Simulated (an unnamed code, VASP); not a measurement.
# Timings for Cd3ZnS4: PBE, HSE06 and more

The system is a crystal of composition Cd3ZnS4. A run at the HSE06 level (8 atoms, 4×4×4 k mesh) needed 1.8 min in the unnamed code, on 4 threads of an Arm Neoverse V2.

Cell: 8 atoms, space group P-43m, edges of 5.753 Å, angles of 90°, 23.80 Å³ per atom. Single points with forces, stress and bands on a path, run with the unnamed code. Settings: a 4×4×4 k mesh; no spin polarisation. Hardware for each run: 4 threads of an Arm Neoverse V2.
- PBE (plane waves to 420 eV with PAW): 10 s; gap 1.28 eV, pressure 1.6 GPa, largest force 0.033 eV/Å
- r²SCAN (plane waves to 500 eV with PAW): 6.6 s; gap 1.74 eV, pressure 0.0 GPa, largest force 0.002 eV/Å
- HSE06 (plane waves to 420 eV with PAW; also fields on a grid): 1.8 min; gap 2.33 eV, pressure 0.5 GPa, largest force 0.117 eV/Å
- PBE0 (plane waves to 420 eV with PAW): 1.7 min; gap 2.97 eV, pressure 0.3 GPa, largest force 0.114 eV/Å

No ratio to PBE is drawn for r²SCAN, HSE06 or PBE0, since the runs differ in settings. The gap is 1.05 eV wider with HSE06 than with PBE.

Starting cell: 8 atoms, space group P-43m, edges of 5.705 Å, angles of 90°, 23.21 Å³ per atom. Relaxation of cell and atoms, run with VASP 6.6.1. Settings: plane waves to 550 eV with PAW (Cd, S, Zn); a 4×4×4 k mesh; no spin polarisation. r²SCAN+rVV10 result: relaxed volume 23.59 Å³/atom, gap 1.71 eV.

r²SCAN+rVV10 includes a first relaxation with PBE.

The HSE06 run was launched with `dft run input.yaml --threads 4 --pin off --max-ram 5529MiB --backend cpu --events-out ev --progress --plain --runs-dir out`.

Each time is the wall time of a single run on a host shared with other jobs, which makes it rough. The times of the unnamed code are those of a development build of December 2026. Gaps are read on the k mesh, which can miss the band edges. Results belong to these settings; their convergence is not shown here.
